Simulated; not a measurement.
# C2H2Ca at 2 levels of theory: results, times and hardware

C2H2Ca has 5 atoms, and is taken here as neutral and with spin multiplicity 1. A run at the r²SCAN-D4/def2-SVP level (62 basis functions) needed 1.6 s, on 1 thread of an Intel Xeon Platinum 8375C (Ice Lake). Every run below took under ten seconds.

Neighbour distances: Ca–C 2.45 Å, C–C 1.25 Å, C–H 1.08 to 1.09 Å. Single points, run with an electronic-structure code. Each run used 1 thread of an Intel Xeon Platinum 8375C (Ice Lake).
- r²SCAN-D4 (def2-SVP, 62 functions; no search from other starts): 1.6 s; energy −754.62571 hartree
- HF (STO-3G, 25 functions): 0.18 s; energy −745.76318 hartree

No cost ratio is given, since the runs differ in settings.

The r²SCAN-D4/def2-SVP run was launched with `dft run input.yaml --threads 1 --pin off --max-ram 2610MiB --events-out events.jsonl --progress --plain --runs-dir runs`.

Times are wall-clock times, each measured once on a shared host, where other jobs can slow it. The times of the program are those of a development build of December 2026. Unless noted, its times include a search for a lower state from other starts. Results belong to these settings; their convergence is not shown here.
